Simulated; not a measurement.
# How long does full CI take for CH3Se?

CH3Se has 5 atoms, and is taken here with a charge of +1 and with spin multiplicity 1. A run at the full CI/STO-3G level (26 basis functions) finished in 3.0 min, on 1 thread of an Arm Neoverse V1.

Neighbour distances: C–Se 1.95 Å, C–H 1.09 Å. Single points, run with an electronic-structure code. Settings: STO-3G (26 functions). Hardware for each run: 1 thread of an Arm Neoverse V1.

| Method | Energy (hartree) | Correlation energy (hartree) | Wall time | Notes |
| --- | --- | --- | --- | --- |
| BLYP | −2413.80919 | – | 11 s |  |
| PBE | −2413.47070 | – | 14 s |  |
| r²SCAN | −2414.00368 | – | 26 s |  |
| HF | −2412.38550 | – | 0.34 s |  |
| B3LYP | −2413.94105 | – | 14 s |  |
| HSE06 | −2413.68616 | – | 14 s |  |
| PBE0 | −2413.68930 | – | 14 s |  |
| B2PLYP | −2413.56672 | – | 12 s | 10 frozen orbitals |
| MP2 | −2412.45916 | −0.07366 | 0.65 s | 10 frozen orbitals |
| full CI | −2412.50016 | – | 3.0 min | 10 frozen orbitals |

No ratio to PBE is drawn for the higher levels, because of different settings or searches for a lower state.

The full CI run was launched with `dft run molecule.yaml --threads 1 --pin off --max-ram 2610MiB --events-out events.jsonl --progress --plain --runs-dir runs`.

Times are wall-clock times, each measured once on a host shared with other jobs, which makes it rough. The program was a development build of December 2026, and later builds may differ in speed. Unless noted, its times include a search for a lower state from other starts. Results belong to these settings; their convergence is not shown here.
